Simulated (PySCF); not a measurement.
# The cost of calculations on C4H14NSi2

C4H14NSi2 (SMILES [SiH3]CC1C[NH2+]C[SiH2]1) has 21 atoms, and is taken here with a charge of +1 and with spin multiplicity 1. An NMR calculation at the PBE0/pcSseg-1 level (203 basis functions) finished in 31 s in PySCF, on 1 thread of an Arm Neoverse V1. Every run below took under a minute.

Neighbour distances include: Si–C 1.92 to 1.95 Å, C–N 1.48 to 1.49 Å, C–C 1.53 Å, Si–H 1.45 to 1.47 Å. NMR calculation, run with PySCF 2.14.0 (with in-house routines). Settings: pcSseg-1 (203 functions); density fitting. PBE0 took 31 s on 1 thread of an Arm Neoverse V1. Result: mean C shielding 156.0 ppm, mean H shielding 28.13 ppm, HOMO–LUMO gap 7.73 eV.

Another geometry was used too. Neighbour distances include: Si–C 1.92 to 1.97 Å, C–N 1.50 to 1.51 Å, C–C 1.54 to 1.56 Å, Si–H 1.45 to 1.48 Å. Single point, computed with PySCF 2.14.0 (with in-house routines). Settings: pcseg-1 (176 functions); density fitting. BHandHLYP took 11 s on 1 thread of an Arm Neoverse V1. Result: energy −794.12140 hartree, HOMO–LUMO gap 9.88 eV.

Times are wall-clock times, each measured once on a shared host, where other jobs can slow it. Results belong to these settings; their convergence is not shown here.
